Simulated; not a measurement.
# Timings for CHGeN: PBE, CCSDT(Q) and more

CHGeN has 4 atoms, and is taken here as neutral and with spin multiplicity 5, which need not be its ground state. A run at the CCSDT(Q)/cc-pVDZ level (60 basis functions) took 6.0 min, on 1 thread of an Intel Xeon at 2.5 GHz. Every run below took under ten minutes.

Neighbour distances: Ge–C 1.88 Å, C–N 1.16 Å, Ge–H 1.54 Å. Single points, run with an electronic-structure code. Settings: cc-pVDZ (60 functions); unrestricted. Each one ran with 1 thread of an Intel Xeon at 2.5 GHz.

| Method | Energy (hartree) | Correlation energy (hartree) | Dipole (D) | Wall time | Notes |
| --- | --- | --- | --- | --- | --- |
| BLYP | −2170.12906 | – | – | 22 s |  |
| PBE | −2169.67002 | – | – | 25 s |  |
| r²SCAN | −2170.04422 | – | 2.04 | 23 s | also forces |
| HF | −2167.98332 | – | – | 36 s |  |
| B3LYP | −2170.14174 | – | – | 11 s |  |
| BHLYP | −2170.03352 | – | – | 8.5 s |  |
| ωB97M-V | −2169.94831 | – | 2.15 | 47 s | also forces |
| B2PLYP | −2169.58474 | – | – | 15 s | 16 frozen orbitals |
| RPA@PBE | −2168.43316 | −0.50321 | – | 28 s | 16 frozen orbitals |
| CCSD(T) | −2168.29890 | −0.31558 | – | 2.0 min | 16 frozen orbitals; also forces |
| CCSDT(Q) | −2168.30585 | −0.32252 | – | 6.0 min | 16 frozen orbitals |

No ratio to PBE is drawn for the higher levels, because of different settings or searches for a lower state. CCSDT(Q) lies 6.95 millihartree below CCSD(T). A busy host probably lengthened the run of HF.

The CCSDT(Q) run was launched with `dft run in.yaml --threads 1 --pin off --events-out ev --progress --plain --max-ram 2393MiB`.

Times are wall-clock times, each measured once on a host shared with other jobs, which makes it rough. The program was a development build of December 2026, and later builds may differ in speed. Unless noted, its times include a search for a lower state from other starts. Results belong to these settings; their convergence is not shown here.
